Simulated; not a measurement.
# How long does CCSD(T) take for C3H2Br2N2?

C3H2Br2N2 (SMILES Brc1c[nH]c(Br)n1) has 9 atoms, and is taken here as neutral and with spin multiplicity 1. A run at the CCSD(T)/def2-SVP level (144 basis functions) finished in 99 s, on 2 threads of an Arm Neoverse V1. Every run below took under five minutes.

Neighbour distances include: C–Br 1.88 Å, C–N 1.32 to 1.38 Å, C–C 1.39 Å, N–H 1.02 Å. Single points, computed with an electronic-structure code. Each one ran with 2 threads of an Arm Neoverse V1.

| Method | Basis | Energy (hartree) | Correlation energy (hartree) | Wall time | Notes |
| --- | --- | --- | --- | --- | --- |
| MP2 | def2-TZVPP (279 functions) | −5369.97774 | −1.42452 | 20 s | 23 frozen orbitals |
| CCSD(T) | def2-SVP (144 functions) | −5368.90012 | −1.23251 | 99 s | 23 frozen orbitals |

No ratio is drawn from the two times, since the runs differ in settings.

Another geometry was used too. Neighbour distances include: C–Br 1.86 to 1.87 Å, C–N 1.30 to 1.37 Å, C–C 1.37 Å, N–H 1.01 Å. Single point, run with an electronic-structure code. Settings: def2-SVP (144 functions); no search from other starts. r²SCAN-D4 took 5.7 s on 2 threads of an Arm Neoverse V1. Result: energy −5372.40164 hartree, HOMO–LUMO gap 4.95 eV.

The CCSD(T)/def2-SVP run was launched with `dft run input.yaml --threads 2 --pin off --max-ram 5220MiB --events-out events.jsonl --progress --plain --runs-dir runs`.

Each time is the wall time of a single run on a shared host, where other jobs can slow it. The program was a development build of December 2026, and later builds may differ in speed. Unless noted, its times include a search for a lower state from other starts. Results belong to these settings; their convergence is not shown here.
